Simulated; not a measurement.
# What PBE and PBE0 cost for C5H4Cl3ITi

C5H4Cl3ITi has 14 atoms, and is taken here with a charge of −1 and with spin multiplicity 2. A run at the PBE0-D4/def2-TZVP level (385 basis functions) finished in 4.5 min, on 6 threads of an AMD EPYC.

Neighbour distances include: C–I 2.09 Å, Ti–Cl 2.21 to 2.22 Å, Ti–C 2.36 to 2.38 Å, C–C 1.42 to 1.43 Å. Single points, run with an electronic-structure code. Settings: def2-TZVP (385 functions); unrestricted; no search from other starts; core potential. Hardware for each run: 6 threads of an AMD EPYC.
- PBE-D4 (started from an earlier run): 2.3 min; energy −2720.10413 hartree
- PBE0-D4: 4.5 min; energy −2720.27229 hartree
- r²SCAN0-D4 (started from an earlier run): 6.4 min; energy −2720.94120 hartree

No ratio to PBE-D4 is drawn for PBE0-D4 or r²SCAN0-D4, because of different settings or a start from an earlier run. The highest filled level lies above zero in at least one run, where the extra charge is then held only by the finite basis.

The PBE0-D4 run was launched with `dft run in.yaml --threads 6 --pin off --events-out ev --progress --plain --max-ram 7833MiB`.

Times are wall-clock times, each measured once on a shared host, where other jobs can slow it. The times of the program are those of a development build of December 2026. Results belong to these settings; their convergence is not shown here.
